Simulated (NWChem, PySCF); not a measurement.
# YHOClF: results and run times by method

YHOClF (SMILES [OH][Y]([F])[Cl]) has 5 atoms, and is taken here as neutral and with spin multiplicity 1.

Neighbour distances: Y–Cl 2.48 Å, Y–F 1.99 Å, Y–O 1.99 Å, O–H 0.95 Å. Single points with forces, run with NWChem 7.3.0. Each one ran with 1 thread of an AMD EPYC 9R45 (Zen 5).

| Method | Basis | Energy (hartree) | Correlation energy (hartree) | HOMO–LUMO gap (eV) | Dipole (D) | Wall time | Notes |
| --- | --- | --- | --- | --- | --- | --- | --- |
| HF | 3-21G (69 functions) | −3947.18248 | – | 12.01 | 4.41 | 7.2 s |  |
| MP2 | def2-SVP (82 functions) | −672.92483 | −0.68337 | – | – | 21 s | 7 frozen orbitals; core potential |

No ratio is drawn from the two times, since the runs differ in settings.

Another geometry was used too. Neighbour distances: Y–Cl 2.57 Å, Y–F 1.94 Å, Y–O 1.94 Å, O–H 0.95 Å. Single point, run with PySCF 2.14.0. Settings: CRENBS (42 functions); unrestricted; core potential; CCSD(T) on 1 thread of an Arm Neoverse V1. Result: energy −636.38708 hartree, correlation energy −0.34344 hartree.

The CCSD(T)/CRENBS run was launched with `OMP_NUM_THREADS=1 python run.py`.

Each time is the wall time of a single run on a host shared with other jobs, which makes it rough. Results belong to these settings; their convergence is not shown here.
